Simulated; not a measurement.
# VBr3: results and run times by method

The system is a periodic cell of composition VBr3. A run at the r²SCAN level (4 atoms, 8×8×8 k mesh) finished in 13 min, on 1 thread of an Intel Xeon at 2.7 GHz.

Cell: 8 atoms, edges of 5.022, 7.205 and 10.189 Å, angles of 45°, 90° and 90°, 32.59 Å³ per atom. Single points with forces, stress and populations, run with an electronic-structure code. Settings: plane waves to 420 eV with PAW; an 8×8×4 k mesh; spin-polarised; started from an earlier run. Hardware for each run: 2 threads of an Arm Neoverse V1.
- LDA: 47 s; no gap, pressure −3.8 GPa
- PBEsol: 39 s; no gap, pressure −2.1 GPa

No cost ratio is given, because of a start from an earlier run.

Another cell: 4 atoms, space group Pm-3m, edges of 5.086 Å, angles of 90°, 32.89 Å³ per atom. Single point with forces, stress and populations, computed with an electronic-structure code. Settings: plane waves to 500 eV with PAW; an 8×8×8 k mesh; spin-polarised. r²SCAN took 13 min on 1 thread of an Intel Xeon at 2.7 GHz. Result: no gap, pressure 0.0 GPa, net moment 2.00 μB.

The r²SCAN run was launched with `dft run input.yaml --threads 1 --pin off --max-ram 2560MiB --backend cpu --events-out ev --progress --plain --runs-dir out`.

Each time is the wall time of a single run on a host shared with other jobs, which makes it rough. The times of the program are those of a development build of December 2026. With spin, its times can include a search for a lower state. Some runs may not have reached the lowest state. The results hold for the settings shown, and need not be converged.
